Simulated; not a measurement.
# What LDA and CCSD(T) cost for CH5Cl2NSi

CH5Cl2NSi (SMILES C[Si](N)(Cl)Cl) has 10 atoms, and is taken here as neutral and with spin multiplicity 1. A run at the CCSD(T)/def2-TZVPP level (258 basis functions) took 3.1 min, on 4 threads of an Arm Neoverse V1. Every run below took under five minutes.

Neighbour distances include: Si–Cl 2.05 to 2.07 Å, Si–N 1.70 Å, Si–C 1.84 Å, N–H 1.01 Å. Single points, computed with an electronic-structure code. Each run used 4 threads of an Arm Neoverse V1.

| Method | Basis | Energy (hartree) | Correlation energy (hartree) | HOMO–LUMO gap (eV) | Dipole (D) | Wall time | Notes |
| --- | --- | --- | --- | --- | --- | --- | --- |
| LDA | def2-TZVPP (258 functions) | −1301.03680 | – | 6.40 | – | 1.5 s |  |
| revPBE-D4 | def2-TZVPP (258 functions) | −1305.76537 | – | 6.40 | – | 2.6 s |  |
| B97M-V | def2-TZVPP (258 functions) | −1305.68729 | – | 7.04 | – | 12 s |  |
| r²SCAN-D4 | def2-TZVPP (258 functions) | −1305.86734 | – | 7.37 | 2.45 | 6.5 s | also forces |
| BHLYP-D4 | def2-TZVPP (258 functions) | −1305.96079 | – | 10.67 | – | 4.4 s |  |
| HSE06-D4 | def2-TZVPP (258 functions) | −1305.44812 | – | 7.92 | – | 4.6 s |  |
| PBE0-D4 | def2-TZVPP (258 functions) | −1305.47598 | – | 8.69 | – | 4.2 s |  |
| PBE-QIDH | def2-TZVPP (258 functions) | −1305.20805 | – | – | – | 7.0 s | 17 frozen orbitals |
| MP2 | def2-QZVPP (474 functions) | −1304.40973 | −0.96392 | – | – | 24 s | 17 frozen orbitals |
| RPA@PBE | def2-TZVPP (258 functions) | −1304.80877 | −1.45916 | – | – | 5.5 s | 17 frozen orbitals |
| CCSD(T) | def2-TZVPP (258 functions) | −1304.38773 | −0.98128 | – | – | 3.1 min | 17 frozen orbitals |

With matching settings and hardware, PBE-QIDH/def2-TZVPP took about 4.7 times as long as LDA/def2-TZVPP, RPA@PBE/def2-TZVPP about 3.7 times and CCSD(T)/def2-TZVPP about 120 times. No ratio to LDA/def2-TZVPP is drawn for r²SCAN-D4/def2-TZVPP or MP2/def2-QZVPP, since the runs differ in settings.

The CCSD(T)/def2-TZVPP run was launched with `dft run in.yaml --threads 4 --pin off --events-out ev --progress --plain --max-ram 10444MiB`.

Each time is the wall time of a single run on a shared host, where other jobs can slow it. The times of the program are those of a development build of December 2026. Unless noted, its times include a search for a lower state from other starts. The results hold for the settings shown, and need not be converged.
